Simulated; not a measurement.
# CH3AlClFSe at 11 levels of theory: results, times and hardware

CH3AlClFSe has 8 atoms, and is taken here as neutral and with spin multiplicity 1. A run at the CCSD(T)/def2-TZVPP level (236 basis functions) finished in 3.7 min, on 4 threads of an Arm Neoverse V1. Every run below took under five minutes.

Neighbour distances include: Al–Se 2.64 Å, C–Se 2.04 Å, C–Cl 1.76 Å, Al–F 1.65 Å. Single points, run with an electronic-structure code. Each run used 4 threads of an Arm Neoverse V1.

| Method | Basis | Energy (hartree) | Correlation energy (hartree) | HOMO–LUMO gap (eV) | Dipole (D) | Wall time | Notes |
| --- | --- | --- | --- | --- | --- | --- | --- |
| LDA | def2-TZVPP (236 functions) | −3237.12663 | – | 3.97 | – | 1.6 s |  |
| revPBE-D4 | def2-TZVPP (236 functions) | −3243.72665 | – | 4.08 | – | 2.6 s |  |
| B97M-V | def2-TZVPP (236 functions) | −3243.43962 | – | 4.60 | – | 13 s |  |
| r²SCAN-D4 | def2-TZVPP (236 functions) | −3243.95977 | – | 4.50 | 3.12 | 7.5 s | also forces |
| HSE06-D4 | def2-TZVPP (236 functions) | −3243.38483 | – | 5.37 | – | 5.5 s |  |
| PBE0-D4 | def2-TZVPP (236 functions) | −3243.40213 | – | 6.15 | – | 4.8 s |  |
| ωB97X-V | def2-TZVPP (236 functions) | −3243.71342 | – | 10.52 | – | 12 s |  |
| B2PLYP | def2-TZVPP (236 functions) | −3243.37600 | – | – | – | 7.5 s | 21 frozen orbitals |
| MP2 | def2-QZVPP (433 functions) | −3241.86323 | −1.33055 | – | – | 27 s | 21 frozen orbitals |
| RPA@PBE | def2-TZVPP (236 functions) | −3241.91245 | −1.52356 | – | – | 6.0 s | 21 frozen orbitals |
| CCSD(T) | def2-TZVPP (236 functions) | −3241.49692 | −1.03837 | – | – | 3.7 min | 21 frozen orbitals |

On like hardware and at like settings, B2PLYP/def2-TZVPP took about 4.8 times as long as LDA/def2-TZVPP, RPA@PBE/def2-TZVPP about 3.9 times and CCSD(T)/def2-TZVPP about 140 times. No ratio to LDA/def2-TZVPP is drawn for r²SCAN-D4/def2-TZVPP or MP2/def2-QZVPP, since the runs differ in settings.

The CCSD(T)/def2-TZVPP run was launched with `dft run in.yaml --threads 4 --pin off --events-out ev --progress --plain --max-ram 10444MiB`.

Each time is the wall time of a single run on a host shared with other jobs, which makes it rough. The program was a development build of December 2026, and later builds may differ in speed. Unless noted, its times include a search for a lower state from other starts. Results belong to these settings; their convergence is not shown here.
